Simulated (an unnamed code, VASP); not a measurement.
# Timings for Al15O24: PBE and more

The system is a supercell of composition Al15O24 with a charge of −3 per cell.

Cell: 39 atoms, edges of 6.999 Å, angles of 85.7°, 8.72 Å³ per atom. Single points with forces and stress, computed with VASP 6.6.1. Settings: a 3×3×3 k mesh; no spin polarisation.

| Method | Basis | Largest force (eV/Å) | Wall time | Hardware | Notes |
| --- | --- | --- | --- | --- | --- |
| PBE | PAW (Al, O), 520 eV | 0.041 | 4.3 min | 1 MPI rank, Intel Xeon Platinum 8559C (Emerald Rapids) |  |
| r²SCAN | PAW (Al, O), 580 eV | 0.319 | 2.7 min | 1 × NVIDIA H100 + 1 MPI rank, AMD EPYC 7R13 (Zen 3) | also field gradients |

No ratio is drawn from the two times, since the runs differ in hardware and settings. The time of r²SCAN includes a first step with PBE, which took 51 s. A busy host probably lengthened the run of r²SCAN.

Another structure of this composition: 39 atoms, edges of 5.139, 10.279 and 10.279 Å, angles of 55.3°, 8.78 Å³ per atom. Single point with forces, populations and analysis of states, run with the unnamed code. Settings: plane waves to 420 eV with PAW; a 1×1×1 shifted k mesh; no spin polarisation; symmetry off. HSE06 result: gap 8.16 eV, largest force 0.236 eV/Å.

The HSE06 run was launched with `dft run in.yaml --threads 4 --pin off --max-ram 61750MiB --runs-dir r --events-out ev --progress --plain --backend cuda --devices 0, --max-vram 37GiB`.

Times are wall-clock times, each measured once on a shared host, where other jobs can slow it. Other jobs may have used the GPU too. The unnamed code was a development build of December 2026. Gaps lie between the cell's highest filled and lowest empty level on the k mesh. The 1×1×1 mesh is coarse, and a denser one would cost more. The results hold for the settings shown, and need not be converged.
